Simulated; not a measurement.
# CH4B2S at 2 levels of theory: results, times and hardware

CH4B2S (SMILES B=C.B=S) has 8 atoms, and is taken here as neutral and with spin multiplicity 1. A run at the r²SCAN-D4/def2-SVP level (80 basis functions) needed 2.1 s, on 2 threads of an Intel Xeon at 2.5 GHz (Skylake/Cascade Lake). Every run below took under ten seconds.

Neighbour distances: B–S 1.59 Å, B–C 1.38 Å, C–H 1.08 Å, B–H 1.14 to 1.15 Å. No bond of normal length joins CH3B and BHS, which come within 3.17 Å. Single points, run with an electronic-structure code. Hardware for each run: 2 threads of an Intel Xeon at 2.5 GHz (Skylake/Cascade Lake).
- r²SCAN-D4 (def2-SVP, 80 functions; no search from other starts): 2.1 s; energy −488.04481 hartree, HOMO–LUMO gap 3.49 eV
- HF (STO-3G, 28 functions): 0.39 s; energy −481.52906 hartree

No cost ratio is given, since the runs differ in settings.

The r²SCAN-D4/def2-SVP run was launched with `dft run input.yaml --threads 2 --pin off --max-ram 4350MiB --events-out events.jsonl --progress --plain --runs-dir runs`.

Each time is the wall time of a single run on a host shared with other jobs, which makes it rough. The times of the program are those of a development build of December 2026. Unless noted, its times include a search for a lower state from other starts. The results hold for the settings shown, and need not be converged.
